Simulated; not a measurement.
# C3H6O4Si at 3 levels of theory: results, times and hardware

C3H6O4Si (SMILES O=COC1CO[SiH2]O1) has 14 atoms, and is taken here as neutral and with spin multiplicity 1. A run at the CCSD(T)/def2-SVP level (146 basis functions) took 29 s, on 4 threads of an Arm Neoverse V2. Every run below took under a minute.

Neighbour distances include: Si–O 1.69 to 1.71 Å, C–O 1.21 to 1.46 Å, C–C 1.55 Å, Si–H 1.50 Å. Single points, computed with an electronic-structure code. Hardware for each run: 4 threads of an Arm Neoverse V2.

| Method | Basis | Energy (hartree) | Correlation energy (hartree) | Wall time | Notes |
| --- | --- | --- | --- | --- | --- |
| MP2 | def2-TZVPP (343 functions) | −707.27290 | −1.52973 | 7.5 s | 12 frozen orbitals |
| CCSD(T) | def2-SVP (146 functions) | −706.43309 | −1.30115 | 29 s | 12 frozen orbitals |

No ratio is drawn from the two times, since the runs differ in settings.

Another geometry was used too. Neighbour distances include: Si–O 1.64 to 1.65 Å, C–O 1.19 to 1.43 Å, C–C 1.54 Å, Si–H 1.45 Å. Single point, run with an electronic-structure code. Settings: def2-SVP (146 functions); no search from other starts. r²SCAN-D4 took 1.7 s on 4 threads of an Arm Neoverse V2. Result: energy −707.72811 hartree.

The CCSD(T)/def2-SVP run was launched with `dft run input.yaml --threads 4 --pin off --max-ram 7830MiB --events-out events.jsonl --progress --plain --runs-dir runs`.

Each time is the wall time of a single run on a shared host, where other jobs can slow it. The program was a development build of December 2026, and later builds may differ in speed. Unless noted, its times include a search for a lower state from other starts. Results belong to these settings; their convergence is not shown here.
